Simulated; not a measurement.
# The cost of calculations on Al16O24

The system is a slab of composition Al16O24. A relaxation of the atoms at the r²SCAN level (40 atoms, 6×5×1 k mesh) took 12 min, on 4 threads of an AMD EPYC 7R43 (Zen 3).

Starting cell: 40 atoms, edges of 4.812, 5.177 and 26.704 Å, angles of 90°. Relaxation of the atoms, run with an electronic-structure code. Settings: plane waves to 420 eV with PAW; a 4×4×1 k mesh; no spin polarisation. PBE took 44 s on 12 threads of an AMD EPYC 7R43 (Zen 3). Result: gap 4.12 eV.

Another structure of this composition, at the start: 40 atoms, edges of 4.759, 5.130 and 27.574 Å, angles of 90°. Relaxation of the atoms, computed with an electronic-structure code. Settings: plane waves to 500 eV with PAW; a 6×5×1 k mesh; no spin polarisation. r²SCAN took 12 min on 4 threads of an AMD EPYC 7R43 (Zen 3). Result: gap 4.92 eV.

The r²SCAN run was launched with `dft run input.yaml --threads 4 --pin off --max-ram 10240MiB --backend cpu --events-out ev --progress --plain --runs-dir out`.

Times are wall-clock times, each measured once on a host shared with other jobs, which makes it rough. The program was a development build of December 2026, and later builds may differ in speed. Gaps lie between the cell's highest filled and lowest empty level on the k mesh. Results belong to these settings; their convergence is not shown here.
